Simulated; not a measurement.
# How long does RPA@PBE take for AsF3?

AsF3 has 4 atoms, and is taken here with a charge of +1 and with spin multiplicity 4, which need not be its ground state. A run at the RPA@PBE/cc-pVDZ level (69 basis functions) took 18 s, on 1 thread of an AMD EPYC 7R13 (Zen 3).

Neighbour distances: As–F 1.71 to 1.78 Å. Single points, run with an electronic-structure code. Settings: cc-pVDZ (69 functions); unrestricted. Each one ran with 1 thread of an AMD EPYC 7R13 (Zen 3).

| Method | Energy (hartree) | Correlation energy (hartree) | Wall time | Notes |
| --- | --- | --- | --- | --- |
| BLYP | −2534.85844 | – | 16 s |  |
| PBE | −2534.21345 | – | 16 s |  |
| r²SCAN | −2534.68028 | – | 56 s |  |
| HF | −2531.93930 | – | 13 s |  |
| B3LYP | −2534.82593 | – | 6.0 s |  |
| PBE0 | −2534.23163 | – | 6.0 s |  |
| ωB97M-V | −2534.57724 | – | 40 s |  |
| B2PLYP | −2534.13873 | – | 21 s | 17 frozen orbitals |
| RPA@PBE | −2532.86764 | −1.09579 | 18 s | 17 frozen orbitals |

No ratio to PBE is drawn for the higher levels, because of searches for a lower state.

The RPA@PBE run was launched with `dft run in.yaml --threads 1 --pin off --events-out ev --progress --plain --max-ram 4096MiB --backend cpu`.

Each time is the wall time of a single run on a host shared with other jobs, which makes it rough. The program was a development build of December 2026, and later builds may differ in speed. Unless noted, its times include a search for a lower state from other starts. The results hold for the settings shown, and need not be converged.
